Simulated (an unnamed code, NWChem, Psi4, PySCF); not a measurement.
# How long does CCSD(T) take for BNH4?

BNH4 has 6 atoms, and is taken here with a charge of +1 and with spin multiplicity 2. A run at the CCSD(T)/def2-TZVPP level (118 basis functions) needed 99 s in the unnamed code, on 1 thread of an Arm Neoverse V1.

Neighbour distances: B–N 1.38 Å, N–H 1.01 Å, B–H 1.20 Å. Single points, run with the unnamed code. Settings: unrestricted. Hardware for each run: 1 thread of an Arm Neoverse V1.

| Method | Basis | Energy (hartree) | Correlation energy (hartree) | Wall time | Notes |
| --- | --- | --- | --- | --- | --- |
| BLYP | def2-TZVPP (118 functions) | −81.62616 | – | 16 s |  |
| PBE | def2-TZVPP (118 functions) | −81.53895 | – | 14 s |  |
| r²SCAN | def2-TZVPP (118 functions) | −81.60393 | – | 29 s |  |
| HF | def2-TZVPP (118 functions) | −81.17432 | – | 8.4 s |  |
| B3LYP | def2-TZVPP (118 functions) | −81.66501 | – | 18 s |  |
| HSE06 | def2-TZVPP (118 functions) | −81.54439 | – | 25 s |  |
| ωB97M-V | def2-TZVPP (118 functions) | −81.60672 | – | 76 s |  |
| PBE-QIDH | def2-TZVPP (118 functions) | −81.53905 | – | 27 s | 2 frozen orbitals |
| MP2 | def2-TZVPP (118 functions) | −81.43622 | −0.26191 | 7.8 s | 2 frozen orbitals |
| RPA@PBE | def2-TZVPP (118 functions) | −81.65468 | −0.54829 | 29 s | 2 frozen orbitals |
| CCSD(T) | def2-TZVPP (118 functions) | −81.47548 | −0.30116 | 99 s | 2 frozen orbitals |
| CCSDT | STO-3G (14 functions) | −80.25791 | −0.09455 | 0.62 s | 2 frozen orbitals |
| CCSDT(Q) | STO-3G (14 functions) | −80.25792 | −0.09456 | 0.80 s | 2 frozen orbitals |
| CCSDTQ | STO-3G (14 functions) | −80.25792 | −0.09456 | 20 s | 2 frozen orbitals |
| full CI | STO-3G (14 functions) | −80.25791 | – | 6.0 s | 2 frozen orbitals |

No ratio to PBE/def2-TZVPP is drawn for the higher levels, because of different settings or searches for a lower state. MP2/def2-TZVPP gives 87 % of the correlation energy of CCSD(T)/def2-TZVPP.

The geometry is the same as above. Single points, computed with Psi4 1.11. Settings: def2-TZVPP (118 functions); unrestricted.

| Method | Energy (hartree) | Correlation energy (hartree) | Hardware | Notes |
| --- | --- | --- | --- | --- |
| PBE | −81.53895 | – | 1 thread, Intel Xeon Platinum 8259CL (Cascade Lake) | also forces |
| M06-L | −81.64878 | – | 1 thread, Intel Xeon Platinum 8259CL (Cascade Lake) | also forces |
| HF | −81.11150 | – | 1 thread, Intel Xeon Platinum 8259CL (Cascade Lake) |  |
| B3LYP | −81.66387 | – | 1 thread, Intel Xeon Platinum 8259CL (Cascade Lake) | also forces |
| DSD-PBEP86 | −81.47503 | – | 1 thread, AMD EPYC 9R45 (Zen 5) | 2 frozen orbitals; density fitting for correlation |
| MP2 | −81.41314 | −0.30163 | 1 thread, Intel Xeon Platinum 8259CL (Cascade Lake) | 2 frozen orbitals |
| MP3 | −81.43011 | −0.31861 | 1 thread, AMD EPYC 9R45 (Zen 5) | 2 frozen orbitals |
| CCSD | −81.43589 | −0.32438 | 1 thread, Intel Xeon Platinum 8375C (Ice Lake) | 2 frozen orbitals |

MP2 gives 93 % of the correlation energy of CCSD.

The geometry is the same as above. Single points, computed with PySCF 2.14.0. Settings: def2-TZVPP (118 functions); unrestricted.

| Method | Energy (hartree) | Hardware | Notes |
| --- | --- | --- | --- |
| PBE | −81.53895 | 1 thread, Arm Neoverse V1 |  |
| r²SCAN | −81.60244 | 1 thread, Arm Neoverse V1 |  |
| B3LYP | −81.66387 | 1 thread, Arm Neoverse V1 |  |
| B2PLYP | −81.58177 | 1 thread, Arm Neoverse N1 | 2 frozen orbitals |

The geometry is the same as above. Single points, run with NWChem 7.3.0. Settings: def2-TZVPP (118 functions); unrestricted.

| Method | Energy (hartree) | Correlation energy (hartree) | Hardware | Notes |
| --- | --- | --- | --- | --- |
| revPBE | −81.62588 | – | 1 thread, AMD EPYC 9R45 (Zen 5) |  |
| r²SCAN | −81.60244 | – | 1 thread, AMD EPYC 9R45 (Zen 5) |  |
| HF | −81.11150 | – | 1 thread, Intel Xeon Platinum 8259CL (Cascade Lake) |  |
| PBE0 | −81.53257 | – | 1 thread, AMD EPYC 7R43 (Zen 3) |  |
| B2PLYP | −81.56173 | – | 1 thread, AMD EPYC 7R13 (Zen 3) | 2 frozen orbitals |
| MP2 | −81.41314 | −0.30163 | 1 thread, Intel Xeon Platinum 8375C (Ice Lake) | 2 frozen orbitals |

At the same numerical settings on the same kind of machine, r²SCAN took about as long as revPBE. No ratio to revPBE is drawn for PBE0, B2PLYP or MP2, since the runs differ in hardware or settings.

The CCSD(T)/def2-TZVPP run was launched with `dft run in.yaml --threads 1 --pin off --max-ram 3480MiB --events-out events.jsonl --progress --plain --runs-dir runs`.

Each time is the wall time of a single run on a shared host, where other jobs can slow it. The times of the unnamed code are those of a development build of December 2026. Unless noted, its times include a search for a lower state from other starts. Results belong to these settings; their convergence is not shown here.
